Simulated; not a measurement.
# What LDA and CCSD(T) cost for CH3FO2Si

CH3FO2Si (SMILES O[Si]1(F)CO1) has 8 atoms, and is taken here as neutral and with spin multiplicity 1. A run at the CCSD(T)/def2-TZVPP level (208 basis functions) finished in 2.1 min, on 2 threads of an Arm Neoverse V1. Every run below took under five minutes.

Neighbour distances include: Si–F 1.57 Å, Si–O 1.62 Å, Si–C 1.78 Å, C–O 1.53 Å. Single points, run with an electronic-structure code. Hardware for each run: 2 threads of an Arm Neoverse V1.

| Method | Basis | Energy (hartree) | Correlation energy (hartree) | HOMO–LUMO gap (eV) | Dipole (D) | Wall time | Notes |
| --- | --- | --- | --- | --- | --- | --- | --- |
| LDA | def2-TZVPP (208 functions) | −576.72081 | – | 5.57 | – | 1.4 s |  |
| BLYP-D4 | def2-TZVPP (208 functions) | −579.90551 | – | 5.52 | – | 2.5 s |  |
| B97M-V | def2-TZVPP (208 functions) | −579.78786 | – | 6.28 | – | 11 s |  |
| r²SCAN-D4 | def2-TZVPP (208 functions) | −579.78336 | – | 6.44 | 2.34 | 6.0 s | also forces |
| HSE06-D4 | def2-TZVPP (208 functions) | −579.50135 | – | 7.22 | – | 3.8 s |  |
| PBE0-D4 | def2-TZVPP (208 functions) | −579.52073 | – | 8.01 | – | 3.2 s |  |
| r²SCAN0-D4 | def2-TZVPP (208 functions) | −579.73728 | – | 8.55 | – | 6.0 s |  |
| PBE-QIDH | def2-TZVPP (208 functions) | −579.39728 | – | – | – | 6.5 s | 9 frozen orbitals |
| MP2 | def2-QZVPP (388 functions) | −579.06705 | −1.08272 | – | – | 21 s | 9 frozen orbitals |
| RPA@PBE | def2-TZVPP (208 functions) | −579.43263 | −1.53469 | – | – | 6.0 s | 9 frozen orbitals |
| CCSD(T) | def2-TZVPP (208 functions) | −579.01064 | −1.04994 | – | – | 2.1 min | 9 frozen orbitals |

At the same numerical settings on the same kind of machine, PBE-QIDH/def2-TZVPP took about 4.7 times as long as LDA/def2-TZVPP, RPA@PBE/def2-TZVPP about 4.3 times and CCSD(T)/def2-TZVPP about 89 times. No ratio to LDA/def2-TZVPP is drawn for r²SCAN-D4/def2-TZVPP or MP2/def2-QZVPP, since the runs differ in settings.

The CCSD(T)/def2-TZVPP run was launched with `dft run in.yaml --threads 2 --pin off --events-out ev --progress --plain --max-ram 4352MiB`.

Times are wall-clock times, each measured once on a shared host, where other jobs can slow it. The program was a development build of December 2026, and later builds may differ in speed. Unless noted, its times include a search for a lower state from other starts. The results hold for the settings shown, and need not be converged.
